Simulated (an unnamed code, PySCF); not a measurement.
# C2H10GeN2 at 3 levels of theory: results, times and hardware

C2H10GeN2 (SMILES CN[N](C)[GeH3]) has 15 atoms, and is taken here as neutral and with spin multiplicity 1.

Neighbour distances include: Ge–N 1.82 Å, N–N 1.42 Å, C–N 1.45 Å, Ge–H 1.49 to 1.51 Å. Single points, run with the unnamed code. Each one ran with 4 threads of an Arm Neoverse V1.

| Method | Basis | Energy (hartree) | Wall time | Notes |
| --- | --- | --- | --- | --- |
| r²SCAN-D4 | def2-SVP (138 functions) | −2268.15640 | 2.1 s | no search from other starts |
| HF | STO-3G (48 functions) | −2239.86097 | 0.22 s |  |

No ratio is drawn from the two times, since the runs differ in settings.

Another geometry was used too. Neighbour distances include: Ge–N 1.83 Å, N–N 1.42 Å, C–N 1.45 Å, Ge–H 1.49 to 1.51 Å. NMR calculation with field gradients, computed with PySCF 2.14.0 (with in-house routines). Settings: pcSseg-1 (159 functions); density fitting; PBE0. Result: mean C shielding 148.2 ppm, mean H shielding 28.62 ppm, HOMO–LUMO gap 7.22 eV.

The r²SCAN-D4/def2-SVP run was launched with `dft run input.yaml --threads 4 --pin off --max-ram 7830MiB --events-out events.jsonl --progress --plain --runs-dir runs`.

Each time is the wall time of a single run on a host shared with other jobs, which makes it rough. The unnamed code was a development build of December 2026, and later builds may differ in speed. Unless noted, its times include a search for a lower state from other starts. The results hold for the settings shown, and need not be converged.
